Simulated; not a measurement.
# Timings for BNH3Cl2F: r²SCAN and B3LYP

BNH3Cl2F has 8 atoms, and is taken here as neutral and with spin multiplicity 1. A geometry optimisation at the B3LYP-D4/6-31G* level (89 basis functions) needed 34 s, on 2 threads of an Arm Neoverse V2. Every run below took under a minute.

Neighbour distances at the start: B–Cl 1.75 Å, B–F 1.36 Å, N–H 1.01 to 1.02 Å. No bond of normal length joins BCl2F and NH3, which come within 2.18 Å. Geometry optimisation, run with an electronic-structure code. Settings: 6-31G* (89 functions); unrestricted. B3LYP-D4 took 34 s on 2 threads of an Arm Neoverse V2. Result: energy −1101.78626 hartree, dipole 1.32 D.

Neighbour distances at the start: B–Cl 1.75 Å, B–F 1.32 Å, N–H 1.02 to 1.04 Å. No bond of normal length joins BCl2F and NH3, which come within 2.13 Å. Geometry optimisation, run with an electronic-structure code. Settings: def2-SVP (93 functions). r²SCAN-D4 took 49 s on 2 threads of an Arm Neoverse V2. Result: energy −1101.26313 hartree, dipole 6.59 D.

The B3LYP-D4/6-31G* run was launched with `dft run input.yaml --threads 2 --pin off --max-ram 3072MiB --backend cpu --events-out ev --progress --plain --runs-dir out`.

Times are wall-clock times, each measured once on a shared host, where other jobs can slow it. The program was a development build of December 2026, and later builds may differ in speed. Unless noted, its times include a search for a lower state from other starts. The results hold for the settings shown, and need not be converged.
